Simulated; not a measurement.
# Timings for SiSeOClF: HF and r²SCAN

SiSeOClF has 5 atoms, and is taken here as neutral and with spin multiplicity 1. A run at the r²SCAN-D4/def2-SVP level (96 basis functions) needed 2.5 s, on 1 thread of an Intel Xeon 6975P-C (Granite Rapids). Every run below took under ten seconds.

Neighbour distances: Si–Cl 1.96 Å, Si–F 1.59 Å, Si–O 1.50 Å. No bond of normal length joins SiOClF and Se, which come within 2.89 Å. Single points, computed with an electronic-structure code. Hardware for each run: 1 thread of an Intel Xeon 6975P-C (Granite Rapids).

| Method | Basis | Energy (hartree) | Wall time | Notes |
| --- | --- | --- | --- | --- |
| r²SCAN-D4 | def2-SVP (96 functions) | −3325.49284 | 2.5 s | no search from other starts |
| HF | STO-3G (46 functions) | −3285.50064 | 0.66 s |  |

No ratio is drawn from the two times, since the runs differ in settings.

The r²SCAN-D4/def2-SVP run was launched with `dft run input.yaml --threads 1 --pin off --max-ram 2610MiB --events-out events.jsonl --progress --plain --runs-dir runs`.

Times are wall-clock times, each measured once on a shared host, where other jobs can slow it. The program was a development build of December 2026, and later builds may differ in speed. Unless noted, its times include a search for a lower state from other starts. The results hold for the settings shown, and need not be converged.
